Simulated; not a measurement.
# The cost of calculations on CH5S2

CH5S2 has 8 atoms, and is taken here with a charge of +1 and with spin multiplicity 1. A run at the CCSD(T)/def2-TZVPP level (185 basis functions) finished in 43 s, on 2 threads of an Arm Neoverse V1.

Neighbour distances: C–S 1.61 Å, S–H 1.34 to 1.38 Å, C–H 1.09 Å. No bond of normal length joins CH2S and H3S, which come within 2.64 Å. Single points, computed with an electronic-structure code. Settings: def2-TZVPP (185 functions). Each run used 2 threads of an Arm Neoverse V1.

| Method | Energy (hartree) | Correlation energy (hartree) | HOMO–LUMO gap (eV) | Wall time | Notes |
| --- | --- | --- | --- | --- | --- |
| PBE-D4 | −836.74701 | – | – | 2.1 s |  |
| r²SCAN-D4 | −837.05791 | – | – | 4.4 s |  |
| B3LYP-D4 | −837.18902 | – | – | 3.1 s |  |
| PBE0-D4 | −836.81121 | – | 4.81 | 3.0 s |  |
| ωB97M-V | −837.06007 | – | – | 9.5 s |  |
| CCSD(T) | −836.10378 | −0.60413 | – | 43 s | 11 frozen orbitals |

On like hardware and at like settings, r²SCAN-D4 took about 2.1 times as long as PBE-D4, ωB97M-V about 4.5 times and CCSD(T) about 20 times.

The CCSD(T) run was launched with `dft run in.yaml --threads 2 --pin off --events-out ev --progress --plain --max-ram 4352MiB`.

Each time is the wall time of a single run on a host shared with other jobs, which makes it rough. The times of the program are those of a development build of December 2026. Unless noted, its times include a search for a lower state from other starts. The results hold for the settings shown, and need not be converged.
